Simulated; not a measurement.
# The cost of calculations on C4H3N3OS

C4H3N3OS (SMILES COc1nsc(C#N)n1) has 12 atoms, and is taken here as neutral and with spin multiplicity 1. A run at the CCSD(T)/def2-SVP level (145 basis functions) needed 39 s, on 4 threads of an Arm Neoverse V2.

Neighbour distances include: N–S 1.66 Å, C–S 1.75 Å, C–O 1.32 to 1.43 Å, C–N 1.17 to 1.36 Å. Single points, computed with an electronic-structure code. Each run used 4 threads of an Arm Neoverse V2.

| Method | Basis | Energy (hartree) | Correlation energy (hartree) | Wall time | Notes |
| --- | --- | --- | --- | --- | --- |
| MP2 | def2-TZVPP (332 functions) | −790.68932 | −1.61309 | 9.9 s | 13 frozen orbitals |
| CCSD(T) | def2-SVP (145 functions) | −789.86606 | −1.39305 | 39 s | 13 frozen orbitals |

No cost ratio is given, since the runs differ in settings.

Another geometry was used too. Neighbour distances include: N–S 1.62 Å, C–S 1.75 Å, C–O 1.32 to 1.42 Å, C–N 1.15 to 1.35 Å. Single point, computed with an electronic-structure code. Settings: def2-SVP (145 functions); no search from other starts. r²SCAN-D4 took 1.7 s on 4 threads of an Arm Neoverse V2. Result: energy −791.20307 hartree.

The CCSD(T)/def2-SVP run was launched with `dft run input.yaml --threads 4 --pin off --max-ram 7830MiB --events-out events.jsonl --progress --plain --runs-dir runs`.

Each time is the wall time of a single run on a shared host, where other jobs can slow it. The program was a development build of December 2026, and later builds may differ in speed. Unless noted, its times include a search for a lower state from other starts. The results hold for the settings shown, and need not be converged.
